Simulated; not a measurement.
# CHBrLiSi at 3 levels of theory: results, times and hardware

CHBrLiSi (SMILES [CH][Si]1[Li]<-[Br]1) has 5 atoms, and is taken here as neutral and with spin multiplicity 2. A run at the CCSD(T)/def2-SVP level (78 basis functions) finished in 13 s, on 2 threads of an Intel Xeon at 2.7 GHz. Every run below took under a minute.

Neighbour distances include: Si–Br 2.75 Å, Li–Br 2.29 Å, Si–C 1.68 Å, Li–Si 2.48 Å. Single points, run with an electronic-structure code. Settings: unrestricted. Each one ran with 2 threads of an Intel Xeon at 2.7 GHz.

| Method | Basis | Energy (hartree) | Correlation energy (hartree) | Dipole (D) | Wall time | Notes |
| --- | --- | --- | --- | --- | --- | --- |
| PBE0 | def2-TZVPD (163 functions) | −2909.36283 | – | 5.37 | 12 s | also forces |
| MP2 | def2-TZVPP (154 functions) | −2907.77351 | −0.53100 | – | 15 s | 15 frozen orbitals |
| CCSD(T) | def2-SVP (78 functions) | −2907.24045 | −0.46434 | – | 13 s | 15 frozen orbitals |

No ratio to PBE0/def2-TZVPD is drawn for MP2/def2-TZVPP or CCSD(T)/def2-SVP, since the runs differ in settings. ⟨S²⟩ of the unrestricted determinant reaches 1.19, against 0.75 for a pure spin state.

The CCSD(T)/def2-SVP run was launched with `dft run input.yaml --threads 2 --pin off --max-ram 4350MiB --events-out events.jsonl --progress --plain --runs-dir runs`.

Each time is the wall time of a single run on a host shared with other jobs, which makes it rough. The times of the program are those of a development build of December 2026. Unless noted, its times include a search for a lower state from other starts. The results hold for the settings shown, and need not be converged.
